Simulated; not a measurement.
# The cost of calculations on Si30O

The system is a supercell of composition Si30O with a charge of −2 per cell. A run at the HSE06 level (31 atoms, 1×1×1 shifted k mesh) needed 15 s, on 8 threads of an Intel Xeon Platinum 8488C (Sapphire Rapids), building on an earlier run. Every run below took under a minute.

Cell: 31 atoms, edges of 9.474 Å, angles of 109.5°, 21.12 Å³ per atom. Single points with forces, computed with an electronic-structure code. Settings: a 1×1×1 shifted k mesh; no spin polarisation. Each run used 8 threads of an Intel Xeon Platinum 8488C (Sapphire Rapids).

| Method | Basis | Gap (eV) | Largest force (eV/Å) | Wall time | Notes |
| --- | --- | --- | --- | --- | --- |
| PBE | PAW (an earlier set), 550 eV | 0.15 | 0.023 | 2.5 s |  |
| r²SCAN | PAW (an earlier set), 500 eV | 0.21 | 0.320 | 3.5 s |  |
| HSE06 | PAW (an earlier set), 420 eV | 0.54 | 0.412 | 15 s | started from an earlier run; also populations and analysis of states |

No ratio to PBE is drawn for r²SCAN or HSE06, since the runs differ in settings. At one k point in this cell, the results of HSE06 may be off.

The HSE06 run was launched with `dft run input.yaml --threads 8 --pin off --max-ram 18841MiB --backend cpu --events-out ev --progress --plain --runs-dir out`.

Times are wall-clock times, each measured once on a host shared with other jobs, which makes it rough. The program was a development build of December 2026, and later builds may differ in speed. Gaps lie between the cell's highest filled and lowest empty level on the k mesh. The 1×1×1 mesh is coarse, and a denser one would cost more. The results hold for the settings shown, and need not be converged.
